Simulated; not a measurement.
# How long does CCSD(T) take for CH4F2Ge?

CH4F2Ge (SMILES F[CH](F)[GeH3]) has 8 atoms, and is taken here as neutral and with spin multiplicity 1. A run at the CCSD(T)/def2-TZVPP level (197 basis functions) took 2.5 min, on 2 threads of an Arm Neoverse V1. Every run below took under five minutes.

Neighbour distances: Ge–C 2.00 Å, C–F 1.36 Å, Ge–H 1.53 Å, C–H 1.10 Å. Single points, computed with an electronic-structure code. Hardware for each run: 2 threads of an Arm Neoverse V1.

| Method | Basis | Energy (hartree) | Correlation energy (hartree) | HOMO–LUMO gap (eV) | Dipole (D) | Wall time | Notes |
| --- | --- | --- | --- | --- | --- | --- | --- |
| LDA | def2-TZVPP (197 functions) | −2312.47315 | – | 6.76 | – | 1.5 s |  |
| revPBE-D4 | def2-TZVPP (197 functions) | −2317.05542 | – | 6.90 | – | 2.5 s |  |
| B97M-V | def2-TZVPP (197 functions) | −2316.82197 | – | 7.43 | – | 12 s |  |
| r²SCAN-D4 | def2-TZVPP (197 functions) | −2317.16798 | – | 7.55 | 1.73 | 6.0 s | also forces |
| HSE06-D4 | def2-TZVPP (197 functions) | −2316.77417 | – | 8.38 | – | 3.7 s |  |
| PBE0-D4 | def2-TZVPP (197 functions) | −2316.78441 | – | 9.16 | – | 3.8 s |  |
| r²SCANh-D4 | def2-TZVPP (197 functions) | −2317.14689 | – | 8.38 | – | 6.0 s |  |
| PBE-QIDH | def2-TZVPP (197 functions) | −2316.42340 | – | – | – | 6.5 s | 12 frozen orbitals |
| MP2 | def2-QZVPP (380 functions) | −2315.82437 | −1.25138 | – | – | 24 s | 12 frozen orbitals |
| RPA@PBE | def2-TZVPP (197 functions) | −2315.90085 | −1.44961 | – | – | 5.5 s | 12 frozen orbitals |
| CCSD(T) | def2-TZVPP (197 functions) | −2315.50003 | −0.97981 | – | – | 2.5 min | 12 frozen orbitals |

With matching settings and hardware, PBE-QIDH/def2-TZVPP took about 4.3 times as long as LDA/def2-TZVPP, RPA@PBE/def2-TZVPP about 3.7 times and CCSD(T)/def2-TZVPP about 100 times. No ratio to LDA/def2-TZVPP is drawn for r²SCAN-D4/def2-TZVPP or MP2/def2-QZVPP, since the runs differ in settings.

The CCSD(T)/def2-TZVPP run was launched with `dft run in.yaml --threads 2 --pin off --events-out ev --progress --plain --max-ram 4352MiB`.

Times are wall-clock times, each measured once on a host shared with other jobs, which makes it rough. The program was a development build of December 2026, and later builds may differ in speed. Unless noted, its times include a search for a lower state from other starts. Results belong to these settings; their convergence is not shown here.
